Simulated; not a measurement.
# The cost of calculations on GaBN

GaBN has 3 atoms, and is taken here with a charge of +1 and with spin multiplicity 3, which need not be its ground state. A run at the CCSDT(Q)/cc-pVDZ level (55 basis functions) finished in 51 s, on 1 thread of an Arm Neoverse V2. Every run below took under a minute.

Neighbour distances: Ga–N 1.79 Å, B–N 1.26 Å. Single points, computed with an electronic-structure code.

| Method | Basis | Energy (hartree) | Correlation energy (hartree) | Wall time | Hardware | Notes |
| --- | --- | --- | --- | --- | --- | --- |
| PBE | cc-pVDZ (55 functions) | −2003.63751 | – | 3.4 s | 1 thread, Arm Neoverse V2 | unrestricted |
| B97M-V | cc-pVDZ (55 functions) | −2003.65533 | – | 30 s | 1 thread, Arm Neoverse V2 | unrestricted |
| r²SCAN | cc-pVDZ (55 functions) | −2003.97639 | – | 11 s | 1 thread, Arm Neoverse V2 | unrestricted; also forces |
| HF | cc-pVDZ (55 functions) | −2002.03431 | – | 1.7 s | 1 thread, Arm Neoverse V2 | unrestricted |
| B3LYP | cc-pVDZ (55 functions) | −2004.08312 | – | 2.5 s | 1 thread, Arm Neoverse V2 | unrestricted |
| PBE0 | cc-pVDZ (55 functions) | −2003.68138 | – | 3.0 s | 1 thread, Arm Neoverse V2 | unrestricted; also forces |
| r²SCANh | cc-pVDZ (55 functions) | −2003.96218 | – | 6.0 s | 1 thread, Arm Neoverse V2 | unrestricted |
| B2PLYP | cc-pVDZ (55 functions) | −2003.54866 | – | 4.5 s | 1 thread, Arm Neoverse V2 | 16 frozen orbitals; unrestricted |
| RPA@PBE | cc-pVDZ (55 functions) | −2002.37869 | −0.38087 | 6.5 s | 1 thread, Arm Neoverse V2 | 16 frozen orbitals; unrestricted |
| SC-NEVPT2(4,6) | cc-pVDZ (55 functions) | −2002.26251 | – | 21 s | 1 thread, Arm Neoverse V2 | frozen core; restricted open-shell; also forces |
| CCSD(T) | cc-pVDZ (55 functions) | −2002.28122 | −0.24691 | 25 s | 1 thread, Arm Neoverse V2 | 16 frozen orbitals; unrestricted; also forces |
| CCSD(T) | def2-TZVPP (110 functions) | −2002.39101 | −0.30031 | 7.0 s | 1 × NVIDIA H100 + 2 threads, AMD EPYC 7R13 (Zen 3) | 16 frozen orbitals; restricted open-shell |
| CCSDT(Q) | cc-pVDZ (55 functions) | −2002.28326 | −0.24895 | 51 s | 1 thread, Arm Neoverse V2 | 16 frozen orbitals; unrestricted |

No ratio to PBE/cc-pVDZ is drawn for the higher levels, because of different hardware or settings or searches for a lower state. CCSDT(Q)/cc-pVDZ lies 2.04 millihartree below CCSD(T)/cc-pVDZ.

The CCSDT(Q)/cc-pVDZ run was launched with `dft run in.yaml --threads 1 --pin off --events-out ev --progress --plain --max-ram 2393MiB`.

Each time is the wall time of a single run on a host shared with other jobs, which makes it rough. Other jobs may have used the GPU too. The program was a development build of December 2026, and later builds may differ in speed. Unless noted, its times include a search for a lower state from other starts. The results hold for the settings shown, and need not be converged.
